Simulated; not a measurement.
# The cost of calculations on BSiPNH8

BSiPNH8 (SMILES [NH2+]=[SiH][BH2-][PH3+]) has 12 atoms, and is taken here with a charge of +1 and with spin multiplicity 1. A run at the r²SCAN-D4/def2-SVP level (104 basis functions) finished in 1.7 s, on 2 threads of an Intel Xeon Platinum 8259CL (Cascade Lake). Every run below took under ten seconds.

Neighbour distances include: Si–N 1.69 Å, B–P 1.92 Å, B–Si 1.97 Å, P–H 1.38 Å. Single points, computed with an electronic-structure code. Each run used 2 threads of an Intel Xeon Platinum 8259CL (Cascade Lake).
- r²SCAN-D4 (def2-SVP, 104 functions; no search from other starts): 1.7 s; energy −714.65744 hartree, HOMO–LUMO gap 5.11 eV
- HF (STO-3G, 36 functions): 0.22 s; energy −705.16823 hartree

No ratio is drawn from the two times, since the runs differ in settings.

The r²SCAN-D4/def2-SVP run was launched with `dft run input.yaml --threads 2 --pin off --max-ram 4350MiB --events-out events.jsonl --progress --plain --runs-dir runs`.

Each time is the wall time of a single run on a shared host, where other jobs can slow it. The times of the program are those of a development build of December 2026. Unless noted, its times include a search for a lower state from other starts. Results belong to these settings; their convergence is not shown here.
